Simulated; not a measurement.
Timings for AlSi2H3: HF and r²SCAN

AlSi2H3 (SMILES [AlH+][Si-]=[SiH2]) has 6 atoms, and is taken here as neutral and with spin multiplicity 1. A run at the r²SCAN-D4/def2-SVP level (69 basis functions) took 2.1 s, on 1 thread of an Arm Neoverse V1. Every run below took under ten seconds.

Neighbour distances: Si–Si 2.24 Å, Al–Si 2.35 Å, Si–H 1.49 Å, Al–H 1.69 Å. Single points, computed with an electronic-structure code. Each run used 1 thread of an Arm Neoverse V1.

Method     Basis                    Energy (hartree)  Wall time  Notes
r²SCAN-D4  def2-SVP (69 functions)  −822.79238        2.1 s      no search from other starts
HF         STO-3G (30 functions)    −811.74964        0.14 s

No ratio is drawn from the two times, since the runs differ in settings.

The r²SCAN-D4/def2-SVP run was launched with:
    dft run input.yaml --threads 1 --pin off --max-ram 2610MiB --events-out events.jsonl --progress --plain --runs-dir runs

Each time is the wall time of a single run on a shared host, where other jobs can slow it. The program was a development build of December 2026, and later builds may differ in speed. Unless noted, its times include a search for a lower state from other starts. Results belong to these settings; their convergence is not shown here.
